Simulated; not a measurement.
# Timings for ZnBH3: PBE, CCSD(T) and more

ZnBH3 has 5 atoms, and is taken here as neutral and with spin multiplicity 1. A run at the CCSD(T)/def2-TZVPP level (137 basis functions) needed 8.5 s, on 2 threads of an Arm Neoverse N1. Every run below took under ten seconds.

Neighbour distances: Zn–B 2.24 Å, B–H 1.20 Å. Single points, computed with an electronic-structure code. Settings: def2-TZVPP (137 functions). Each one ran with 2 threads of an Arm Neoverse N1.

| Method | Energy (hartree) | Correlation energy (hartree) | HOMO–LUMO gap (eV) | Wall time | Notes |
| --- | --- | --- | --- | --- | --- |
| PBE-D4 | −1805.70723 | – | – | 1.9 s |  |
| r²SCAN-D4 | −1805.98044 | – | – | 4.0 s |  |
| B3LYP-D4 | −1806.09133 | – | – | 2.7 s |  |
| PBE0-D4 | −1805.73014 | – | 4.94 | 2.5 s |  |
| ωB97M-V | −1805.89305 | – | – | 8.5 s |  |
| CCSD(T) | −1804.81911 | −0.62457 | – | 8.5 s | 10 frozen orbitals |

On like hardware and at like settings, r²SCAN-D4 took about 2.2 times as long as PBE-D4, ωB97M-V about 4.6 times and CCSD(T) about 4.6 times.

The CCSD(T) run was launched with `dft run in.yaml --threads 2 --pin off --events-out ev --progress --plain --max-ram 4352MiB`.

Each time is the wall time of a single run on a host shared with other jobs, which makes it rough. The times of the program are those of a development build of December 2026. Unless noted, its times include a search for a lower state from other starts. The results hold for the settings shown, and need not be converged.
